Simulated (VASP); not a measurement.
# What PBE and r²SCAN cost for Ca26CdO27

The system is a supercell of composition Ca26CdO27. A run at the r²SCAN level (54 atoms, 2×2×2 k mesh) finished in 11 min in VASP, on one NVIDIA H100 GPU and 4 MPI ranks on an AMD EPYC 7R13 (Zen 3).

Cell: 54 atoms, edges of 10.210 Å, angles of 60°, 13.94 Å³ per atom. Single points with forces and stress, run with VASP 6.6.1. Settings: a 2×2×2 k mesh; no spin polarisation.

| Method | Basis | Gap (eV) | Pressure (GPa) | Largest force (eV/Å) | Wall time | Hardware | Notes |
| --- | --- | --- | --- | --- | --- | --- | --- |
| PBE | PAW (Ca_sv, Cd, O), 520 eV | 3.77 | 1.6 | 0.024 | 4.1 min | 1 × NVIDIA H100 + 1 MPI rank, AMD EPYC 7R13 (Zen 3) |  |
| r²SCAN | PAW (Ca_sv, Cd, O), 580 eV | 4.32 | −0.7 | 0.086 | 11 min | 1 × NVIDIA H100 + 4 MPI ranks, AMD EPYC 7R13 (Zen 3) | also field gradients |

No cost ratio is given, since the runs differ in hardware and settings. The time of r²SCAN includes a first step with PBE, which took 5.5 min. A busy host probably lengthened the run of r²SCAN.

Each step of the r²SCAN run was launched with `mpirun -np 4 vasp_std > vasp.out`.

Times are wall-clock times, each measured once on a shared host, where other jobs can slow it. Other jobs may have used the GPU too. Gaps lie between the cell's highest filled and lowest empty level on the k mesh. Results belong to these settings; their convergence is not shown here.
